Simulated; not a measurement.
AuH2 at 9 levels of theory: results, times and hardware

AuH2 has 3 atoms, and is taken here as neutral and with spin multiplicity 2. A run at the CCSD(T)/def2-TZVPP level (84 basis functions) took 3.3 s, on 4 threads of an Arm Neoverse V1, building on an earlier run. Every run below took under ten seconds.

Neighbour distances: Au–H 1.61 Å. Single points, computed with an electronic-structure code. Settings: unrestricted; core potential; started from an earlier run. Hardware for each run: 4 threads of an Arm Neoverse V1.

Method     Basis                      Energy (hartree)  Correlation energy (hartree)  Wall time  Notes
BLYP-D4    def2-TZVP (52 functions)   −136.85817        –                             0.50 s     no search from other starts
PBE-D4     def2-TZVP (52 functions)   −136.91260        –                             0.45 s     no search from other starts
r²SCAN-D4  def2-TZVP (52 functions)   −136.93175        –                             1.0 s      no search from other starts
PBE0-D4    def2-TZVP (52 functions)   −136.86151        –                             0.61 s
ωB97M-V    def2-TZVP (52 functions)   −136.76342        –                             1.8 s      no search from other starts
ωB97X-V    def2-TZVP (52 functions)   −136.82516        –                             1.6 s      no search from other starts
MP2        def2-TZVP (52 functions)   −136.33222        −0.46190                      0.25 s     no frozen orbitals; no search from other starts
RPA@PBE    def2-TZVP (52 functions)   −136.46400        −0.61626                      0.70 s     no frozen orbitals; no search from other starts
CCSD(T)    def2-TZVPD (61 functions)  −136.32868        −0.45634                      1.6 s      no frozen orbitals; no search from other starts
CCSD(T)    def2-TZVPP (84 functions)  −136.51730        −0.64426                      3.3 s      no frozen orbitals; no search from other starts

No ratio to PBE-D4/def2-TZVP is drawn for the higher levels, because of different settings or a start from an earlier run.

The CCSD(T)/def2-TZVPP run was launched with:
    dft run in.yaml --threads 4 --pin off --events-out ev --progress --plain --max-ram 3916MiB

Each time is the wall time of a single run on a shared host, where other jobs can slow it. The times of the program are those of a development build of December 2026. Unless noted, its times include a search for a lower state from other starts. Results belong to these settings; their convergence is not shown here.
